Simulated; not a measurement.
# What PBE and r²SCAN cost for Hf7CoHO16

The system is a supercell of composition Hf7CoHO16 with a charge of +1 per cell. A run at the r²SCAN level (25 atoms, 1×1×1 shifted k mesh) needed 11 s, on one NVIDIA H100 GPU and 2 threads of an AMD EPYC 7R13 (Zen 3).

Cell: 25 atoms, edges of 7.192, 7.352 and 7.330 Å, angles of 58.7°, 60.8° and 60.5°, 10.95 Å³ per atom. Single points with forces, computed with an electronic-structure code. Settings: a 1×1×1 shifted k mesh; spin-polarised; total moment held. Each one ran with one NVIDIA H100 GPU and 2 threads of an AMD EPYC 7R13 (Zen 3).

| Method | Basis | Gap (eV) | Largest force (eV/Å) | Net moment (μB) | Wall time |
| --- | --- | --- | --- | --- | --- |
| LDA | PAW (an earlier set), 420 eV | 0.17 | – | 1.00 | 11 s |
| PBE | PAW (an earlier set), 550 eV | 0.48 | 0.011 | 1.00 | 8.9 s |
| r²SCAN | PAW (an earlier set), 500 eV | 1.20 | – | 1.00 | 11 s |

No ratio to PBE is drawn for r²SCAN, since the runs differ in settings.

Times are wall-clock times, each measured once on a shared host, where other jobs can slow it. Other jobs may have used the GPU too. The program was a development build of December 2026, and later builds may differ in speed. With spin, its times can include a search for a lower state. Gaps lie between the cell's highest filled and lowest empty level on the k mesh. The 1×1×1 mesh is coarse, and a denser one would cost more. Some runs may not have reached the lowest state. Results belong to these settings; their convergence is not shown here.
